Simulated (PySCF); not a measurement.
# What HF and B3LYP cost for C3H3BrN

C3H3BrN (SMILES N#CCC=[Br+]) has 8 atoms, and is taken here with a charge of +1 and with spin multiplicity 1. A run at the B3LYP-D3(BJ)/def2-TZVP level (190 basis functions) finished in 16 s in PySCF, on 1 thread of an Intel Xeon at 2.7 GHz.

Neighbour distances: C–Br 1.77 Å, C–N 1.16 Å, C–C 1.45 to 1.46 Å, C–H 1.10 to 1.12 Å. Single points, run with PySCF 2.14.0 (with in-house routines). Settings: def2-TZVP (190 functions); density fitting. Hardware for each run: 1 thread of an Intel Xeon at 2.7 GHz.

| Method | Energy (hartree) | HOMO–LUMO gap (eV) | Wall time |
| --- | --- | --- | --- |
| HF | −2741.91400 | 10.97 | 5.2 s |
| B3LYP-D3(BJ) | −2744.74468 | 3.53 | 16 s |

At the same numerical settings on the same kind of machine, B3LYP-D3(BJ) took about 3.1 times as long as HF.

Each time is the wall time of a single run on a shared host, where other jobs can slow it. Results belong to these settings; their convergence is not shown here.
